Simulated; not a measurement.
The cost of calculations on C2H4AlFSSi

C2H4AlFSSi (SMILES C#C[Si](F)([AlH2])S) has 10 atoms, and is taken here as neutral and with spin multiplicity 1. A run at the CCSD(T)/def2-TZVPP level (275 basis functions) needed 1.7 min, on 4 threads of an Intel Xeon Platinum 8375C (Ice Lake). Every run below took under five minutes.

Neighbour distances include: Si–S 2.13 Å, Al–Si 2.46 Å, Si–F 1.61 Å, Si–C 1.82 Å. Single points, computed with an electronic-structure code. Hardware for each run: 4 threads of an Intel Xeon Platinum 8375C (Ice Lake).

Method     Basis                       Energy (hartree)  Correlation energy (hartree)  HOMO–LUMO gap (eV)  Dipole (D)  Wall time  Notes
BLYP-D4    def2-TZVPP (275 functions)  −1108.68523       –                             3.30                –           2.2 s
revPBE-D4  def2-TZVPP (275 functions)  −1108.48210       –                             3.38                –           2.0 s
B97M-V     def2-TZVPP (275 functions)  −1108.43979       –                             3.65                –           6.5 s
r²SCAN-D4  def2-TZVPP (275 functions)  −1108.53299       –                             3.80                1.82        4.2 s      also forces
HSE06-D4   def2-TZVPP (275 functions)  −1108.10938       –                             4.43                –           3.5 s
PBE0-D4    def2-TZVPP (275 functions)  −1108.13827       –                             5.19                –           3.2 s
ωB97X-V    def2-TZVPP (275 functions)  −1108.49559       –                             9.35                –           7.5 s
PBE-QIDH   def2-TZVPP (275 functions)  −1107.84643       –                             –                   –           6.0 s      18 frozen orbitals
MP2        def2-QZVPP (501 functions)  −1107.04636       −0.98740                      –                   –           21 s       18 frozen orbitals
RPA@PBE    def2-TZVPP (275 functions)  −1107.45666       −1.50944                      –                   –           4.4 s      18 frozen orbitals
CCSD(T)    def2-TZVPP (275 functions)  −1107.02535       −1.00147                      –                   –           1.7 min    18 frozen orbitals

At the same numerical settings on the same kind of machine, PBE-QIDH/def2-TZVPP took about 2.8 times as long as BLYP-D4/def2-TZVPP, RPA@PBE/def2-TZVPP about 2.0 times and CCSD(T)/def2-TZVPP about 48 times. No ratio to BLYP-D4/def2-TZVPP is drawn for r²SCAN-D4/def2-TZVPP or MP2/def2-QZVPP, since the runs differ in settings.

Each time is the wall time of a single run on a shared host, where other jobs can slow it. The program was a development build of December 2026, and later builds may differ in speed. Unless noted, its times include a search for a lower state from other starts. Results belong to these settings; their convergence is not shown here.
